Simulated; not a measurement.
# Timings for Zr7N7: PBE and r²SCAN

The system is a slab of composition Zr7N7. A run at the r²SCAN level (14 atoms, 11×8×1 k mesh) took 88 s, on 1 thread of a virtual AMD Turin (Zen 5). Every run below took under five minutes.

Cell: 14 atoms, edges of 3.249, 4.595 and 24.747 Å, angles of 90°. Single points with forces and stress, run with an electronic-structure code. Settings: no spin polarisation. Each run used 1 thread of a virtual AMD Turin (Zen 5).

| Method | Basis | k mesh | Gap (eV) | Largest force (eV/Å) | Wall time | Notes |
| --- | --- | --- | --- | --- | --- | --- |
| PBE | PAW, 420 eV | 11×8×3 | none | 1.411 | 67 s |  |
| r²SCAN | PAW, 500 eV | 11×8×1 | none | 1.433 | 88 s | also fields on a grid |

No cost ratio is given, since the runs differ in settings. The forces show that the atoms are well away from equilibrium.

The r²SCAN run was launched with `dft run input.yaml --threads 1 --pin off --max-ram 2560MiB --backend cpu --events-out ev --progress --plain --runs-dir out`.

Each time is the wall time of a single run on a host shared with other jobs, which makes it rough. The program was a development build of December 2026, and later builds may differ in speed. Results belong to these settings; their convergence is not shown here.
